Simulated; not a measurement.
# The cost of calculations on CH7FGeOSi

CH7FGeOSi (SMILES CO[SiH2][GeH2][F]) has 12 atoms, and is taken here as neutral and with spin multiplicity 1. A run at the CCSD(T)/def2-SVP level (127 basis functions) took 18 s, on 2 threads of an Intel Xeon Platinum 8375C (Ice Lake).

Neighbour distances include: Ge–Si 2.41 Å, Ge–F 1.76 Å, Si–O 1.67 Å, C–O 1.41 Å. Single points, computed with an electronic-structure code. Each run used 2 threads of an Intel Xeon Platinum 8375C (Ice Lake).

| Method | Basis | Energy (hartree) | Correlation energy (hartree) | Wall time | Notes |
| --- | --- | --- | --- | --- | --- |
| MP2 | def2-TZVPP (281 functions) | −2581.75655 | −1.04106 | 8.1 s | 17 frozen orbitals |
| CCSD(T) | def2-SVP (127 functions) | −2580.97960 | −0.90512 | 18 s | 17 frozen orbitals |

No cost ratio is given, since the runs differ in settings.

Another geometry was used too. Neighbour distances include: Ge–Si 2.37 Å, Ge–F 1.77 Å, Si–O 1.61 Å, C–O 1.40 Å. Single point, computed with an electronic-structure code. Settings: def2-SVP (127 functions); no search from other starts. r²SCAN-D4 took 1.9 s on 2 threads of an Intel Xeon Platinum 8375C (Ice Lake). Result: energy −2583.26172 hartree, HOMO–LUMO gap 5.71 eV.

The CCSD(T)/def2-SVP run was launched with `dft run input.yaml --threads 2 --pin off --max-ram 5220MiB --events-out events.jsonl --progress --plain --runs-dir runs`.

Each time is the wall time of a single run on a shared host, where other jobs can slow it. The program was a development build of December 2026, and later builds may differ in speed. Unless noted, its times include a search for a lower state from other starts. The results hold for the settings shown, and need not be converged.
